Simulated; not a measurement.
# CH5Cl3InN at 11 levels of theory: results, times and hardware

CH5Cl3InN (SMILES C[NH2+][In-]([Cl])([Cl])[Cl]) has 11 atoms, and is taken here as neutral and with spin multiplicity 1. A run at the CCSD(T)/def2-SVP level (133 basis functions) finished in 24 s, on 4 threads of an Arm Neoverse V1.

Neighbour distances include: In–Cl 2.33 Å, In–N 2.27 Å, C–N 1.47 Å, N–H 1.02 Å. Single points, computed with an electronic-structure code. Settings: core potential. Each one ran with 4 threads of an Arm Neoverse V1.

| Method | Basis | Energy (hartree) | Correlation energy (hartree) | HOMO–LUMO gap (eV) | Dipole (D) | Wall time | Notes |
| --- | --- | --- | --- | --- | --- | --- | --- |
| BLYP-D4 | def2-TZVPP (308 functions) | −1666.79371 | – | 4.64 | – | 4.7 s |  |
| revPBE-D4 | def2-TZVPP (308 functions) | −1666.66247 | – | 4.83 | – | 4.4 s |  |
| B97M-V | def2-TZVPP (308 functions) | −1666.51771 | – | 5.45 | – | 21 s |  |
| r²SCAN-D4 | def2-TZVPP (308 functions) | −1666.80815 | – | 5.38 | 6.24 | 11 s | also forces |
| BHLYP-D4 | def2-TZVPP (308 functions) | −1666.75971 | – | 9.30 | – | 9.5 s |  |
| HSE06-D4 | def2-TZVPP (308 functions) | −1666.29073 | – | 6.33 | – | 9.5 s |  |
| PBE0-D4 | def2-TZVPP (308 functions) | −1666.32113 | – | 7.10 | – | 9.0 s |  |
| PBE-QIDH | def2-TZVPP (308 functions) | −1665.85203 | – | – | – | 15 s | 21 frozen orbitals |
| MP2 | def2-TZVPP (308 functions) | −1664.46766 | −1.24341 | – | – | 9.5 s | 21 frozen orbitals |
| RPA@PBE | def2-TZVPP (308 functions) | −1665.11474 | −1.97027 | – | – | 15 s | 21 frozen orbitals |
| CCSD(T) | def2-SVP (133 functions) | −1663.52327 | −0.88615 | – | – | 24 s | 21 frozen orbitals |

On like hardware and at like settings, PBE-QIDH/def2-TZVPP took about 3.1 times as long as BLYP-D4/def2-TZVPP, MP2/def2-TZVPP about 2.0 times and RPA@PBE/def2-TZVPP about 3.1 times. No ratio to BLYP-D4/def2-TZVPP is drawn for r²SCAN-D4/def2-TZVPP or CCSD(T)/def2-SVP, since the runs differ in settings.

The CCSD(T)/def2-SVP run was launched with `dft run in.yaml --threads 4 --pin off --events-out ev --progress --plain --max-ram 11315MiB`.

Each time is the wall time of a single run on a host shared with other jobs, which makes it rough. The times of the program are those of a development build of December 2026. Unless noted, its times include a search for a lower state from other starts. The results hold for the settings shown, and need not be converged.
